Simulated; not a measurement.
# C2H4ClFO at 2 levels of theory: results, times and hardware

C2H4ClFO has 9 atoms, and is taken here with a charge of +1 and with spin multiplicity 2. A run at the B2PLYP/STO-3G level (33 basis functions) finished in 2.4 s, on 4 threads of an Arm Neoverse V1. Every run below took under ten seconds.

Neighbour distances include: C–Cl 1.82 Å, C–F 1.37 Å, C–O 1.35 Å, C–C 1.50 Å. Single point with forces, computed with an electronic-structure code. Settings: STO-3G (33 functions); unrestricted. B2PLYP (9 frozen orbitals) took 2.4 s on 4 threads of an Arm Neoverse V1. Result: energy −704.56990 hartree.

Another geometry was used too. Neighbour distances include: C–Cl 1.81 Å, C–F 1.41 Å, C–O 1.40 Å, C–C 1.50 Å. The geometry need not be a minimum. Single point with forces, computed with an electronic-structure code. Settings: def2-SVP (94 functions); unrestricted. RPBE took 3.7 s on 4 threads of an Arm Neoverse V1. Result: energy −713.09460 hartree.

The B2PLYP/STO-3G run was launched with `dft run in.yaml --threads 4 --pin off --events-out ev --progress --plain --max-ram 10444MiB`.

Times are wall-clock times, each measured once on a shared host, where other jobs can slow it. The program was a development build of December 2026, and later builds may differ in speed. Unless noted, its times include a search for a lower state from other starts. The results hold for the settings shown, and need not be converged.
